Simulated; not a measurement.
# How long does CCSD(T) take for GeSiNH3Cl?

GeSiNH3Cl (SMILES Cl[SiH2][NH][Ge]) has 7 atoms, and is taken here as neutral and with spin multiplicity 2. A run at the CCSD(T)/def2-SVP level (97 basis functions) took 18 s, on 2 threads of an Arm Neoverse V2.

Neighbour distances include: Ge–N 1.86 Å, Si–Cl 2.09 Å, Si–N 1.74 Å, Si–H 1.48 to 1.49 Å. Single points, run with an electronic-structure code. Settings: unrestricted. Each run used 2 threads of an Arm Neoverse V2.
- PBE0 (def2-TZVPD, 207 functions; also forces): 16 s; energy −2882.75677 hartree, dipole 1.63 D
- MP2 (def2-TZVPP, 205 functions; 20 frozen orbitals): 15 s; energy −2880.84669 hartree, correlation energy −0.72599 hartree
- CCSD(T) (def2-SVP, 97 functions; 20 frozen orbitals): 18 s; energy −2880.16274 hartree, correlation energy −0.63889 hartree

No ratio to PBE0/def2-TZVPD is drawn for MP2/def2-TZVPP or CCSD(T)/def2-SVP, since the runs differ in settings.

Another geometry was used too. Neighbour distances include: Ge–N 1.85 Å, Si–Cl 2.02 Å, Si–N 1.73 Å, Si–H 1.46 Å. Single point, run with an electronic-structure code. Settings: def2-SVP (97 functions); unrestricted; no search from other starts. r²SCAN-D4 took 3.3 s on 2 threads of an Arm Neoverse V2. Result: energy −2882.67179 hartree.

The CCSD(T)/def2-SVP run was launched with `dft run input.yaml --threads 2 --pin off --max-ram 4350MiB --events-out events.jsonl --progress --plain --runs-dir runs`.

Each time is the wall time of a single run on a host shared with other jobs, which makes it rough. The times of the program are those of a development build of December 2026. Unless noted, its times include a search for a lower state from other starts. The results hold for the settings shown, and need not be converged.
